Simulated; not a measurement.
How long does r²SCAN take for GaSnHSO?

GaSnHSO has 5 atoms, and is taken here as neutral and with spin multiplicity 1. A run at the r²SCAN-D4/def2-SVP level (95 basis functions) needed 3.6 s, on 1 thread of an Arm Neoverse V1. Every run below took under ten seconds.

Neighbour distances: Sn–S 2.26 Å, Ga–O 1.91 Å, O–H 0.96 Å. No bond of normal length joins GaHO and SnS, which come within 2.58 Å. Single points, computed with an electronic-structure code. Each run used 1 thread of an Arm Neoverse V1.

Method     Basis                    Energy (hartree)  Wall time  Notes
r²SCAN-D4  def2-SVP (95 functions)  −2612.84462       3.6 s      no search from other starts; core potential
HF         STO-3G (60 functions)    −8331.71577       5.7 s

No ratio is drawn from the two times, since the runs differ in settings.

The r²SCAN-D4/def2-SVP run was launched with:
    dft run input.yaml --threads 1 --pin off --max-ram 2610MiB --events-out events.jsonl --progress --plain --runs-dir runs

Times are wall-clock times, each measured once on a host shared with other jobs, which makes it rough. The times of the program are those of a development build of December 2026. Unless noted, its times include a search for a lower state from other starts. The results hold for the settings shown, and need not be converged.
